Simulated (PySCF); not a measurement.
# How long does PBE0 take for C3H10AlFS?

C3H10AlFS (SMILES [CH3][AlH2-][S+](C)CF) has 16 atoms, and is taken here as neutral and with spin multiplicity 1. An NMR calculation at the PBE0/aug-pcSseg-1 level (260 basis functions) took 33 s in PySCF, on 1 thread of an AMD EPYC 7B13 (Zen 3). Every run below took under a minute.

Neighbour distances include: Al–S 2.57 Å, C–S 1.81 Å, Al–C 1.99 Å, C–F 1.36 Å. NMR calculations, computed with PySCF 2.14.0 (with in-house routines). Settings: density fitting. Hardware for each run: 1 thread of an AMD EPYC 7B13 (Zen 3).
- HSE06 (pcSseg-1, 166 functions; continuum solvent, tetrahydrofuran): 24 s; mean C shielding 150.3 ppm, mean H shielding 28.94 ppm, HOMO–LUMO gap 6.89 eV
- PBE0 (aug-pcSseg-1, 260 functions): 33 s; mean C shielding 150.5 ppm, mean H shielding 28.84 ppm, HOMO–LUMO gap 6.85 eV

No cost ratio is given, since the runs differ in settings.

Each time is the wall time of a single run on a host shared with other jobs, which makes it rough. The results hold for the settings shown, and need not be converged.
